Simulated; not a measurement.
# SnSi2HF at 2 levels of theory: results, times and hardware

SnSi2HF (SMILES F[Si]#[Sn][SiH]) has 5 atoms, and is taken here as neutral and with spin multiplicity 1. A run at the r²SCAN-D4/def2-SVP level (81 basis functions) needed 1.3 s, on 2 threads of an Intel Xeon Platinum 8259CL (Cascade Lake).

Neighbour distances: Sn–Si 2.34 to 2.59 Å, Si–F 1.63 Å, Si–H 1.50 Å. Single points, run with an electronic-structure code. Each one ran with 2 threads of an Intel Xeon Platinum 8259CL (Cascade Lake).

| Method | Basis | Energy (hartree) | HOMO–LUMO gap (eV) | Wall time | Notes |
| --- | --- | --- | --- | --- | --- |
| r²SCAN-D4 | def2-SVP (81 functions) | −893.40299 | 2.01 | 1.3 s | no search from other starts; core potential |
| HF | STO-3G (51 functions) | −6632.91910 | – | 1.1 s |  |

No ratio is drawn from the two times, since the runs differ in settings.

The r²SCAN-D4/def2-SVP run was launched with `dft run input.yaml --threads 2 --pin off --max-ram 4350MiB --events-out events.jsonl --progress --plain --runs-dir runs`.

Each time is the wall time of a single run on a shared host, where other jobs can slow it. The program was a development build of December 2026, and later builds may differ in speed. Unless noted, its times include a search for a lower state from other starts. Results belong to these settings; their convergence is not shown here.
